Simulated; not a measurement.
# How long does RPA@r²SCAN take for C2H8OSi2?

C2H8OSi2 (SMILES C=CO[SiH2][SiH3]) has 13 atoms, and is taken here as neutral and with spin multiplicity 3, which need not be its ground state. A run at the RPA@r²SCAN/def2-SVPD level (175 basis functions) took 22 s, on 4 threads of an Arm Neoverse V1. Every run below took under a minute.

Neighbour distances include: Si–Si 2.35 Å, Si–O 1.66 Å, C–O 1.35 Å, C–C 1.32 Å. Single points, run with an electronic-structure code. Settings: unrestricted. Hardware for each run: 4 threads of an Arm Neoverse V1.

| Method | Basis | Energy (hartree) | Correlation energy (hartree) | Dipole (D) | Wall time | Notes |
| --- | --- | --- | --- | --- | --- | --- |
| ωB97X | STO-3G (41 functions) | −726.30013 | – | 1.93 | 3.2 s | also forces |
| RPA@r²SCAN | def2-SVPD (175 functions) | −733.75273 | −1.08819 | – | 22 s | 13 frozen orbitals |

No cost ratio is given, since the runs differ in settings.

The RPA@r²SCAN/def2-SVPD run was launched with `dft run in.yaml --threads 4 --pin off --events-out ev --progress --plain --max-ram 10444MiB`.

Times are wall-clock times, each measured once on a host shared with other jobs, which makes it rough. The program was a development build of December 2026, and later builds may differ in speed. Unless noted, its times include a search for a lower state from other starts. Results belong to these settings; their convergence is not shown here.
